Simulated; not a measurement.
# NaZn31S32: results and run times by method

The system is a supercell of composition NaZn31S32 with a charge of +1 per cell. A run at the HSE06 level (64 atoms, 1×1×1 shifted k mesh) finished in 71 s, on one NVIDIA GB300 GPU and 8 threads of an Arm Neoverse V2.

Cell: 64 atoms, edges of 10.713 Å, angles of 90°, 19.21 Å³ per atom. Single point with forces, populations and analysis of states, computed with an electronic-structure code. Settings: plane waves to 420 eV with PAW; a 1×1×1 shifted k mesh; spin-polarised; symmetry off. HSE06 took 71 s on one NVIDIA GB300 GPU and 8 threads of an Arm Neoverse V2. Result: largest force 0.193 eV/Å.

At one k point in this cell, the results of HSE06 may be off.

Starting cell: 64 atoms, edges of 10.713 Å, angles of 90°, 19.21 Å³ per atom. Its atoms' positions may differ from those above. Relaxation of the atoms, run with an electronic-structure code. Further output: populations. Settings: plane waves to 420 eV with PAW; a 1×1×1 shifted k mesh; spin-polarised; symmetry off. PBEsol took 8.5 s on one NVIDIA GB300 GPU and 8 threads of an Arm Neoverse V2. Result: gap 0.07 eV, net moment 1.91 μB.

The HSE06 run was launched with `dft run in.yaml --threads 8 --pin off --max-ram 118750MiB --runs-dir r --events-out ev --progress --plain --backend cuda --devices 0,`.

Times are wall-clock times, each measured once on a host shared with other jobs, which makes it rough. Other jobs may have used the GPU too. The times of the program are those of a development build of December 2026. With spin, its times can include a search for a lower state. Gaps lie between the cell's highest filled and lowest empty level on the k mesh. The results hold for the settings shown, and need not be converged.
